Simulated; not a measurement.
# The cost of calculations on CHClSiZn

CHClSiZn has 5 atoms, and is taken here as neutral and with spin multiplicity 1. A run at the r²SCAN-D4/def2-SVP level (86 basis functions) took 2.6 s, on 2 threads of an AMD EPYC 7R43 (Zen 3). Every run below took under ten seconds.

Neighbour distances: Zn–Si 2.38 Å, C–Cl 1.76 Å, Si–C 1.78 Å, C–H 1.08 Å. Single points, computed with an electronic-structure code. Hardware for each run: 2 threads of an AMD EPYC 7R43 (Zen 3).

| Method | Basis | Energy (hartree) | HOMO–LUMO gap (eV) | Wall time | Notes |
| --- | --- | --- | --- | --- | --- |
| r²SCAN-D4 | def2-SVP (86 functions) | −2567.09111 | 1.76 | 2.6 s | no search from other starts |
| HF | STO-3G (42 functions) | −2535.29764 | – | 2.9 s |  |

No cost ratio is given, since the runs differ in settings.

The r²SCAN-D4/def2-SVP run was launched with `dft run input.yaml --threads 2 --pin off --max-ram 4350MiB --events-out events.jsonl --progress --plain --runs-dir runs`.

Each time is the wall time of a single run on a shared host, where other jobs can slow it. The times of the program are those of a development build of December 2026. Unless noted, its times include a search for a lower state from other starts. The results hold for the settings shown, and need not be converged.
